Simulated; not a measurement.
# How long does HSE06 take for NaSi8O16?

The system is a supercell of composition NaSi8O16 with a charge of +1 per cell. A run at the HSE06 level (25 atoms, 1×1×1 shifted k mesh) took 16 s, on one NVIDIA H100 GPU and 2 threads of an AMD EPYC 7R13 (Zen 3), building on an earlier run.

Cell: 25 atoms, edges of 8.726, 8.726 and 7.186 Å, angles of 65.7°, 65.7° and 48.6°, 14.65 Å³ per atom. Single points with forces, computed with an electronic-structure code. Settings: a 1×1×1 shifted k mesh; no spin polarisation. Hardware for each run: one NVIDIA H100 GPU and 2 threads of an AMD EPYC 7R13 (Zen 3).

| Method | Basis | Gap (eV) | Largest force (eV/Å) | Wall time | Notes |
| --- | --- | --- | --- | --- | --- |
| LDA | PAW (an earlier set), 420 eV | 5.65 | 0.351 | 7.2 s |  |
| PBE | PAW (an earlier set), 550 eV | 5.87 | 0.014 | 7.6 s |  |
| r²SCAN | PAW (an earlier set), 500 eV | 6.52 | 0.283 | 6.4 s |  |
| HSE06 | PAW (an earlier set), 420 eV | 7.68 | 0.333 | 16 s | started from an earlier run; also populations and analysis of states |

No ratio to PBE is drawn for r²SCAN or HSE06, since the runs differ in settings. From LDA to HSE06 the gap goes from 5.65 to 7.68 eV.

Times are wall-clock times, each measured once on a shared host, where other jobs can slow it. Other jobs may have used the GPU too. The program was a development build of December 2026, and later builds may differ in speed. Gaps lie between the cell's highest filled and lowest empty level on the k mesh. The 1×1×1 mesh is coarse, and a denser one would cost more. Results belong to these settings; their convergence is not shown here.
